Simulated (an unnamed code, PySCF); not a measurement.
Timings for CH5F2NZr: BLYP, CCSD(T) and more

CH5F2NZr (SMILES [CH3][Zr]([NH2])([F])[F]) has 10 atoms, and is taken here as neutral and with spin multiplicity 1. A run at the CCSD(T)/def2-TZVPP level (250 basis functions) finished in 6.0 min in the unnamed code, on 4 threads of an Arm Neoverse V1.

Neighbour distances include: Zr–F 1.91 Å, Zr–N 2.02 Å, Zr–C 2.22 Å, N–H 1.01 Å. Single points, run with the unnamed code. Settings: core potential. Each one ran with 4 threads of an Arm Neoverse V1.

Method      Basis                       Energy (hartree)  Correlation energy (hartree)  HOMO–LUMO gap (eV)  Dipole (D)  Wall time  Notes
BLYP-D4     def2-TZVPP (250 functions)  −342.89886        –                             4.53                –           2.6 s
revPBE-D4   def2-TZVPP (250 functions)  −342.92293        –                             4.60                –           2.4 s
B97M-V      def2-TZVPP (250 functions)  −342.89320        –                             5.16                –           13 s
r²SCAN-D4   def2-TZVPP (250 functions)  −342.85366        –                             5.07                2.21        6.0 s      also forces
HSE06-D4    def2-TZVPP (250 functions)  −342.63201        –                             6.09                –           3.7 s
PBE0-D4     def2-TZVPP (250 functions)  −342.64706        –                             6.88                –           3.2 s
r²SCANh-D4  def2-TZVPP (250 functions)  −342.81973        –                             5.93                –           6.0 s
B2PLYP      def2-TZVPP (250 functions)  −342.69248        –                             –                   –           7.0 s      4 frozen orbitals
MP2         def2-QZVPP (459 functions)  −342.38503        −1.37975                      –                   –           21 s       4 frozen orbitals
RPA@PBE     def2-TZVPP (250 functions)  −342.83041        −1.92455                      –                   –           7.0 s      4 frozen orbitals
CCSD(T)     def2-TZVPP (250 functions)  −342.30234        −1.31551                      –                   –           6.0 min    4 frozen orbitals

On like hardware and at like settings, B2PLYP/def2-TZVPP took about 2.7 times as long as BLYP-D4/def2-TZVPP, RPA@PBE/def2-TZVPP about 2.7 times and CCSD(T)/def2-TZVPP about 140 times. No ratio to BLYP-D4/def2-TZVPP is drawn for r²SCAN-D4/def2-TZVPP or MP2/def2-QZVPP, since the runs differ in settings.

Neighbour distances include: Zr–F 1.91 Å, Zr–N 2.02 Å, Zr–C 2.22 Å, N–H 1.01 Å. Single points with forces, run with PySCF 2.14.0. Settings: core potential. Each run used 1 thread of an Intel Xeon at 2.5 GHz (Skylake/Cascade Lake).

Method  Basis                      Energy (hartree)  Correlation energy (hartree)  HOMO–LUMO gap (eV)  Dipole (D)  Notes
BP86    def2-TZVP (194 functions)  −343.02639        –                             4.51                2.27
HF      def2-SVP (112 functions)   −340.60850        –                             12.64               2.41
B3LYP   def2-TZVP (194 functions)  −342.98023        –                             6.35                2.30
MP2     def2-SVP (112 functions)   −341.55262        −0.94412                      –                   –           4 frozen orbitals

On like hardware and at like settings, B3LYP/def2-TZVP took about as long as BP86/def2-TZVP. No ratio to BP86/def2-TZVP is drawn for MP2/def2-SVP, since the runs differ in settings.

The CCSD(T)/def2-TZVPP run was launched with:
    dft run in.yaml --threads 4 --pin off --events-out ev --progress --plain --max-ram 10444MiB

Each time is the wall time of a single run on a shared host, where other jobs can slow it. The unnamed code was a development build of December 2026, and later builds may differ in speed. Unless noted, its times include a search for a lower state from other starts. The results hold for the settings shown, and need not be converged.
